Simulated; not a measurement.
C4H2Cl2Zr: results and run times by method

C4H2Cl2Zr has 9 atoms, and is taken here with a charge of +1 and with spin multiplicity 2. A run at the PBE0/def2-SVPD level (184 basis functions) finished in 73 s, on 2 threads of an Arm Neoverse V2. Every run below took under five minutes.

Neighbour distances: Zr–Cl 2.33 Å, Zr–C 2.16 Å, C–C 1.23 Å, C–H 1.08 Å. Single point, run with an electronic-structure code. Settings: def2-SVPD (184 functions); unrestricted; core potential. PBE0 took 73 s on 2 threads of an Arm Neoverse V2. Result: energy −1119.84848 hartree.

Another geometry was used too. Neighbour distances: Zr–Cl 2.32 Å, Zr–C 2.16 Å, C–C 1.22 Å, C–H 1.07 Å. Single point with forces, computed with an electronic-structure code. Settings: def2-TZVPP (292 functions); unrestricted; core potential. RPBE took 89 s on 4 threads of an Arm Neoverse V2. Result: energy −1120.83422 hartree.

The PBE0/def2-SVPD run was launched with:
    dft run input.yaml --threads 2 --pin off --max-ram 6090MiB --events-out events.jsonl --progress --plain --runs-dir runs

Times are wall-clock times, each measured once on a host shared with other jobs, which makes it rough. The program was a development build of December 2026, and later builds may differ in speed. Unless noted, its times include a search for a lower state from other starts. Results belong to these settings; their convergence is not shown here.
